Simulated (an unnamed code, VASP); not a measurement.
# Ru8 at 2 levels of theory: results, times and hardware

The system is an interface cell of composition Ru8. A relaxation of the atoms and part of the cell at the r²SCAN+rVV10 level (8 atoms, 24×24×6 k mesh) took 4.5 min in the unnamed code, on 4 threads of an Intel Xeon Platinum 8259CL (Cascade Lake).

Starting cell: 8 atoms, edges of 2.696, 2.696 and 17.037 Å, angles of 90°, 90° and 120°. Relaxation of the atoms and part of the cell, computed with the unnamed code. Further output: fields on a grid. Settings: plane waves to 500 eV with PAW (an earlier set); a 24×24×6 k mesh; no spin polarisation. r²SCAN+rVV10 took 4.5 min on 4 threads of an Intel Xeon Platinum 8259CL (Cascade Lake). Result: no gap.

Another structure of this composition: 8 atoms, edges of 2.720, 2.720 and 17.264 Å, angles of 90°, 90° and 120°. Single point with forces and stress, computed with VASP 6.6.1. Settings: plane waves to 400 eV with PAW (Ru_pv); a 30×30×7 k mesh; no spin polarisation; PBE. Result: no gap, largest force 0.007 eV/Å.

The r²SCAN+rVV10 run was launched with `dft run input.yaml --threads 4 --pin off --max-ram 10240MiB --backend cpu --events-out ev --progress --plain --runs-dir out`.

Times are wall-clock times, each measured once on a shared host, where other jobs can slow it. The times of the unnamed code are those of a development build of December 2026. The results hold for the settings shown, and need not be converged.
